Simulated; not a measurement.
# What LDA and CCSD(T) cost for C2H10MoO6

C2H10MoO6 (SMILES C[O][Mo]([OH])([OH])([OH])([OH])[O]C) has 19 atoms, and is taken here as neutral and with spin multiplicity 1. A run at the CCSD(T)/def2-TZVPP level (444 basis functions) needed 88 s, on one NVIDIA H100 GPU and 4 threads of an AMD EPYC 7R13 (Zen 3). Every run below took under five minutes.

Neighbour distances: Mo–O 1.84 to 1.95 Å, C–O 1.39 Å, O–H 0.96 Å, C–H 1.09 to 1.10 Å. Single points, computed with an electronic-structure code. Settings: core potential. Each run used one NVIDIA H100 GPU and 4 threads of an AMD EPYC 7R13 (Zen 3).

| Method | Basis | Energy (hartree) | Correlation energy (hartree) | HOMO–LUMO gap (eV) | Dipole (D) | Wall time | Notes |
| --- | --- | --- | --- | --- | --- | --- | --- |
| LDA | def2-TZVPP (444 functions) | −598.13498 | – | 3.47 | – | 3.1 s |  |
| BLYP-D4 | def2-TZVPP (444 functions) | −602.10817 | – | 3.43 | – | 3.5 s |  |
| B97M-V | def2-TZVPP (444 functions) | −602.06080 | – | 3.84 | – | 7.0 s |  |
| r²SCAN-D4 | def2-TZVPP (444 functions) | −601.98070 | – | 3.76 | 1.01 | 5.5 s | also forces |
| HSE06-D4 | def2-TZVPP (444 functions) | −601.56222 | – | 4.82 | – | 2.4 s |  |
| PBE0-D4 | def2-TZVPP (444 functions) | −601.58834 | – | 5.59 | – | 4.3 s |  |
| r²SCAN0-D4 | def2-TZVPP (444 functions) | −601.80554 | – | 5.82 | – | 2.4 s |  |
| B2PLYP | def2-TZVPP (444 functions) | −601.73120 | – | – | – | 7.5 s | 8 frozen orbitals |
| MP2 | def2-QZVPP (837 functions) | −601.19703 | −2.63426 | – | – | 9.5 s | 8 frozen orbitals |
| RPA@PBE | def2-TZVPP (444 functions) | −602.03359 | −3.66221 | – | – | 4.3 s | 8 frozen orbitals |
| CCSD(T) | def2-TZVPP (444 functions) | −601.06009 | −2.52860 | – | – | 88 s | 8 frozen orbitals |

No ratio to LDA/def2-TZVPP is drawn for the higher levels, because of different settings or a GPU on a shared host.

The CCSD(T)/def2-TZVPP run was launched with `dft run in.yaml --threads 4 --pin off --events-out ev --progress --plain --max-ram 41984MiB --backend cuda --devices 0, --max-vram 37GiB`.

Times are wall-clock times, each measured once on a host shared with other jobs, which makes it rough. Other jobs may have used the GPU too. The program was a development build of December 2026, and later builds may differ in speed. Unless noted, its times include a search for a lower state from other starts. Results belong to these settings; their convergence is not shown here.
